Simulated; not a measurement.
# The cost of calculations on C4H5BF2

C4H5BF2 (SMILES C#CCCB(F)F) has 12 atoms, and is taken here as neutral and with spin multiplicity 1. A run at the CCSD(T)/def2-SVP level (123 basis functions) took 25 s, on 2 threads of an Intel Xeon at 2.7 GHz.

Neighbour distances: B–F 1.32 Å, C–C 1.21 to 1.54 Å, B–C 1.57 Å, C–H 1.07 to 1.11 Å. Single points, run with an electronic-structure code. Each run used 2 threads of an Intel Xeon at 2.7 GHz.

| Method | Basis | Energy (hartree) | Correlation energy (hartree) | Wall time | Notes |
| --- | --- | --- | --- | --- | --- |
| MP2 | def2-TZVPP (287 functions) | −379.40496 | −1.22798 | 11 s | 7 frozen orbitals |
| CCSD(T) | def2-SVP (123 functions) | −378.77515 | −1.04710 | 25 s | 7 frozen orbitals |

No cost ratio is given, since the runs differ in settings.

Another geometry was used too. Neighbour distances: B–F 1.32 Å, C–C 1.20 to 1.54 Å, B–C 1.58 Å, C–H 1.05 to 1.09 Å. Single point, run with an electronic-structure code. Settings: def2-SVP (123 functions); no search from other starts. r²SCAN-D4 took 1.7 s on 2 threads of an Intel Xeon at 2.7 GHz. Result: energy −379.54496 hartree.

The CCSD(T)/def2-SVP run was launched with `dft run input.yaml --threads 2 --pin off --max-ram 4350MiB --events-out events.jsonl --progress --plain --runs-dir runs`.

Each time is the wall time of a single run on a host shared with other jobs, which makes it rough. The times of the program are those of a development build of December 2026. Unless noted, its times include a search for a lower state from other starts. The results hold for the settings shown, and need not be converged.
